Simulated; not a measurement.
# Al5H3O9 at 6 levels of theory: results, times and hardware

Al5H3O9 has 17 atoms, and is taken here as neutral and with spin multiplicity 1. A run at the MP2/def2-SVP level (231 basis functions) needed 11 s, on 4 threads of an Arm Neoverse V1, building on an earlier run. Every run below took under a minute.

Neighbour distances include: Al–Al 2.62 to 2.98 Å, Al–O 1.70 to 2.17 Å, O–O 1.43 to 1.52 Å, Al–H 1.57 Å. Single points, run with an electronic-structure code. Settings: no search from other starts. Each run used 4 threads of an Arm Neoverse V1.
- PBE-D4 (def2-TZVP, 482 functions; started from an earlier run; also forces): 20 s; energy −1890.59329 hartree, HOMO–LUMO gap 2.64 eV, dipole 3.52 D
- B97M-V (def2-TZVP, 482 functions; started from an earlier run): 55 s; energy −1891.46028 hartree, HOMO–LUMO gap 3.64 eV
- r²SCAN-D4 (def2-TZVP, 482 functions; started from an earlier run): 33 s; energy −1891.52923 hartree, HOMO–LUMO gap 3.27 eV
- HF (STO-3G, 93 functions): 1.1 s; energy −1862.10251 hartree, HOMO–LUMO gap 15.34 eV
- PBE0-D4 (def2-TZVP, 482 functions; started from an earlier run): 57 s; energy −1890.67286 hartree, HOMO–LUMO gap 5.85 eV
- MP2 (def2-SVP, 231 functions; 34 frozen orbitals; started from an earlier run): 11 s; energy −1886.73549 hartree, correlation energy −1.95572 hartree

No ratio to PBE-D4/def2-TZVP is drawn for the higher levels, since the runs differ in settings.

The MP2/def2-SVP run was launched with `dft run in.yaml --threads 4 --pin off --events-out ev --progress --plain --max-ram 9574MiB`.

Times are wall-clock times, each measured once on a host shared with other jobs, which makes it rough. The times of the program are those of a development build of December 2026. The results hold for the settings shown, and need not be converged.
